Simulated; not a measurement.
# Ni2Cu at 5 levels of theory: results, times and hardware

Ni2Cu has 3 atoms, and is taken here with a charge of +1 and with spin multiplicity 1. A run at the PBE0-D4/def2-TZVP level (135 basis functions) finished in 2.6 s, on 4 threads of an Arm Neoverse V1, building on an earlier run.

Neighbour distances: Ni–Cu 2.37 Å. Single points, run with an electronic-structure code. Settings: def2-TZVP (135 functions); no search from other starts; started from an earlier run. Hardware for each run: 4 threads of an Arm Neoverse V1.
- PBE-D4 (also forces): 41 s; energy −4656.15316 hartree
- r²SCAN-D4: 4.9 s; energy −4656.78003 hartree
- HF: 2.3 s; energy −4652.17039 hartree, HOMO–LUMO gap 8.34 eV
- CAM-B3LYP-D4: 3.8 s; energy −4657.09788 hartree, HOMO–LUMO gap 4.80 eV
- PBE0-D4: 2.6 s; energy −4656.08393 hartree, HOMO–LUMO gap 2.32 eV

No ratio to PBE-D4 is drawn for r²SCAN-D4, CAM-B3LYP-D4 or PBE0-D4, since the runs differ in settings.

The PBE0-D4 run was launched with `dft run in.yaml --threads 4 --pin off --events-out ev --progress --plain --max-ram 3916MiB`.

Each time is the wall time of a single run on a host shared with other jobs, which makes it rough. The times of the program are those of a development build of December 2026. The results hold for the settings shown, and need not be converged.
